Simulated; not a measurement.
# The cost of calculations on Si2H6S

Si2H6S has 9 atoms, and is taken here with a charge of +1 and with spin multiplicity 2. A run at the CCSD(T)/def2-TZVPP level (210 basis functions) needed 11 min, on 2 threads of an Arm Neoverse V2, building on an earlier run.

Neighbour distances: Si–S 2.15 Å, Si–H 1.49 to 1.50 Å. Single points, computed with an electronic-structure code. Settings: unrestricted; no search from other starts; started from an earlier run. Each one ran with 2 threads of an Arm Neoverse V2.

| Method | Basis | Energy (hartree) | Correlation energy (hartree) | Wall time | Notes |
| --- | --- | --- | --- | --- | --- |
| PBE-D4 | def2-TZVP (147 functions) | −980.02778 | – | 2.7 s |  |
| r²SCAN-D4 | def2-TZVP (147 functions) | −980.42151 | – | 6.0 s |  |
| PBE0-D4 | def2-TZVP (147 functions) | −980.11842 | – | 3.5 s |  |
| CCSD(T) | def2-TZVPP (210 functions) | −979.12653 | −0.47579 | 11 min | 15 frozen orbitals |

No ratio to PBE-D4/def2-TZVP is drawn for r²SCAN-D4/def2-TZVP, PBE0-D4/def2-TZVP or CCSD(T)/def2-TZVPP, because of different settings or a start from an earlier run.

The CCSD(T)/def2-TZVPP run was launched with `dft run in.yaml --threads 2 --pin off --events-out ev --progress --plain --max-ram 4352MiB`.

Times are wall-clock times, each measured once on a host shared with other jobs, which makes it rough. The times of the program are those of a development build of December 2026. Results belong to these settings; their convergence is not shown here.
